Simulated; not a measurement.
# What HF and r²SCAN cost for C2H3Al2

C2H3Al2 (SMILES [C]1=[CH][AlH2-][Al+]1) has 7 atoms, and is taken here as neutral and with spin multiplicity 2. A run at the r²SCAN-D4/def2-SVP level (79 basis functions) took 4.8 s, on 1 thread of an Intel Xeon Platinum 8259CL (Cascade Lake). Every run below took under ten seconds.

Neighbour distances include: Al–Al 2.56 Å, Al–C 1.99 to 2.17 Å, C–C 1.28 Å, Al–H 1.58 Å. Single points, computed with an electronic-structure code. Settings: unrestricted. Hardware for each run: 1 thread of an Intel Xeon Platinum 8259CL (Cascade Lake).

| Method | Basis | Energy (hartree) | Wall time | Notes |
| --- | --- | --- | --- | --- |
| r²SCAN-D4 | def2-SVP (79 functions) | −562.40501 | 4.8 s | no search from other starts |
| HF | STO-3G (31 functions) | −554.38185 | 0.85 s |  |

No cost ratio is given, since the runs differ in settings. ⟨S²⟩ of the unrestricted determinant reaches 1.15, against 0.75 for a pure spin state.

The r²SCAN-D4/def2-SVP run was launched with `dft run input.yaml --threads 1 --pin off --max-ram 2610MiB --events-out events.jsonl --progress --plain --runs-dir runs`.

Times are wall-clock times, each measured once on a shared host, where other jobs can slow it. The program was a development build of December 2026, and later builds may differ in speed. Unless noted, its times include a search for a lower state from other starts. The results hold for the settings shown, and need not be converged.
